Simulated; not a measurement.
# How long does CCSD(T) take for GaB2H6O2?

GaB2H6O2 (SMILES B[O+]1B[OH+][GaH2-]1) has 11 atoms, and is taken here with a charge of +1 and with spin multiplicity 1. A run at the CCSD(T)/def2-SVP level (118 basis functions) needed 19 s, on 2 threads of an Arm Neoverse V2. Every run below took under a minute.

Neighbour distances include: Ga–O 2.18 to 2.22 Å, B–O 1.37 to 1.40 Å, Ga–H 1.54 Å, O–H 0.97 Å. Single points, computed with an electronic-structure code. Each one ran with 2 threads of an Arm Neoverse V2.
- PBE0 (def2-SVPD, 172 functions; also forces): 6.9 s; energy −2127.59734 hartree, HOMO–LUMO gap 8.12 eV
- MP2 (def2-TZVPP, 256 functions; 13 frozen orbitals): 7.5 s; energy −2126.72105 hartree, correlation energy −0.88470 hartree
- CCSD(T) (def2-SVP, 118 functions; 13 frozen orbitals): 19 s; energy −2126.13838 hartree, correlation energy −0.78862 hartree

No ratio to PBE0/def2-SVPD is drawn for MP2/def2-TZVPP or CCSD(T)/def2-SVP, since the runs differ in settings.

Another geometry was used too. Neighbour distances include: Ga–O 2.15 to 2.23 Å, B–O 1.36 to 1.38 Å, Ga–H 1.54 Å, O–H 0.97 Å. Single point, run with an electronic-structure code. Settings: def2-SVP (118 functions); no search from other starts. r²SCAN-D4 took 2.5 s on 2 threads of an Arm Neoverse V2. Result: energy −2127.95348 hartree, HOMO–LUMO gap 6.44 eV.

The CCSD(T)/def2-SVP run was launched with `dft run input.yaml --threads 2 --pin off --max-ram 4350MiB --events-out events.jsonl --progress --plain --runs-dir runs`.

Each time is the wall time of a single run on a shared host, where other jobs can slow it. The times of the program are those of a development build of December 2026. Unless noted, its times include a search for a lower state from other starts. Results belong to these settings; their convergence is not shown here.
